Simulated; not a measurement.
# The cost of calculations on Ga6N7H24

Ga6N7H24 has 37 atoms, and is taken here with a charge of +2 and with spin multiplicity 2. A run at the HSE06-D4/def2-TZVP level (649 basis functions) took 13 s, on one NVIDIA H100 GPU and 2 threads of an AMD EPYC 7R13 (Zen 3), building on an earlier run. Every run below took under a minute.

Neighbour distances: Ga–N 1.98 to 2.09 Å, Ga–H 1.56 to 1.58 Å, N–H 1.03 to 1.04 Å. Single points, computed with an electronic-structure code. Settings: def2-TZVP (649 functions); unrestricted; no search from other starts; density fitting. Hardware for each run: one NVIDIA H100 GPU and 2 threads of an AMD EPYC 7R13 (Zen 3).
- PBE-D4 (started from an earlier run): 7.0 s; energy −11944.45918 hartree
- HSE06-D4 (started from an earlier run): 13 s; energy −11944.68680 hartree
- PBE0-D4: 9.5 s; energy −11944.71037 hartree

No ratio to PBE-D4 is drawn for HSE06-D4 or PBE0-D4, because of different settings or a start from an earlier run.

The HSE06-D4 run was launched with `dft run in.yaml --threads 2 --pin off --events-out ev --progress --plain --max-ram 20480MiB --backend cuda --devices 0, --max-vram 18GiB`.

Each time is the wall time of a single run on a host shared with other jobs, which makes it rough. Other jobs may have used the GPU too. The program was a development build of December 2026, and later builds may differ in speed. Results belong to these settings; their convergence is not shown here.
